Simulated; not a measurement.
# What HF and r²SCAN cost for LiNHSF

LiNHSF has 5 atoms, and is taken here as neutral and with spin multiplicity 1. A run at the r²SCAN-D4/def2-SVP level (60 basis functions) needed 1.0 s, on 2 threads of an Intel Xeon at 2.7 GHz. Every run below took under ten seconds.

Neighbour distances include: N–S 1.45 Å, Li–S 2.54 Å, Li–F 1.62 Å, Li–N 1.99 Å. Single points, computed with an electronic-structure code. Each one ran with 2 threads of an Intel Xeon at 2.7 GHz.
- r²SCAN-D4 (def2-SVP, 60 functions; no search from other starts): 1.0 s; energy −560.51008 hartree
- HF (STO-3G, 25 functions): 0.24 s; energy −552.68869 hartree

No cost ratio is given, since the runs differ in settings.

The r²SCAN-D4/def2-SVP run was launched with `dft run input.yaml --threads 2 --pin off --max-ram 4350MiB --events-out events.jsonl --progress --plain --runs-dir runs`.

Times are wall-clock times, each measured once on a shared host, where other jobs can slow it. The times of the program are those of a development build of December 2026. Unless noted, its times include a search for a lower state from other starts. The results hold for the settings shown, and need not be converged.
